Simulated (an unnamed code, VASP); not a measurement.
# What PBEsol and r²SCAN cost for Pt4Se4S4

The system is an interface cell of composition Pt4Se4S4. A run at the r²SCAN level (12 atoms, 12×12×2 k mesh) finished in 23 min in VASP, with 1 MPI rank on an AMD EPYC (Zen 5).

Cell: 12 atoms, edges of 3.718, 3.718 and 21.666 Å, angles of 90°, 90° and 120°. Single point with forces and stress, run with VASP 6.6.1. Settings: plane waves to 440 eV with PAW (Pt, S, Se); a 12×12×2 k mesh; no spin polarisation. r²SCAN took 23 min with 1 MPI rank on an AMD EPYC (Zen 5). Result: gap 0.58 eV, largest force 0.021 eV/Å.

The time of r²SCAN includes a first step with PBE, which took 6.0 min.

Another structure of this composition, at the start: 12 atoms, edges of 3.718, 3.718 and 21.676 Å, angles of 90°, 90° and 120°. Relaxation of the atoms and part of the cell, run with the unnamed code. Further output: populations and fields on a grid. Settings: plane waves to 500 eV with PAW; a 12×12×2 k mesh; no spin polarisation; r²SCAN. Result: gap 0.59 eV.

Another structure of this composition: 12 atoms, edges of 3.571, 3.571 and 20.966 Å, angles of 90°, 90° and 120°. Single point with forces, stress and fields on a grid, run with VASP 6.6.1. Settings: plane waves to 400 eV with PAW (Pt, S, Se); a 12×12×2 k mesh; no spin polarisation. PBEsol took 4.1 min with 1 MPI rank on an Intel Xeon (Emerald Rapids). Result: gap 0.35 eV, largest force 0.036 eV/Å.

Each step of the r²SCAN (VASP) run was launched with `mpirun -np 1 vasp_std > vasp.out`.

Each time is the wall time of a single run on a host shared with other jobs, which makes it rough. Gaps lie between the cell's highest filled and lowest empty level on the k mesh. The results hold for the settings shown, and need not be converged.
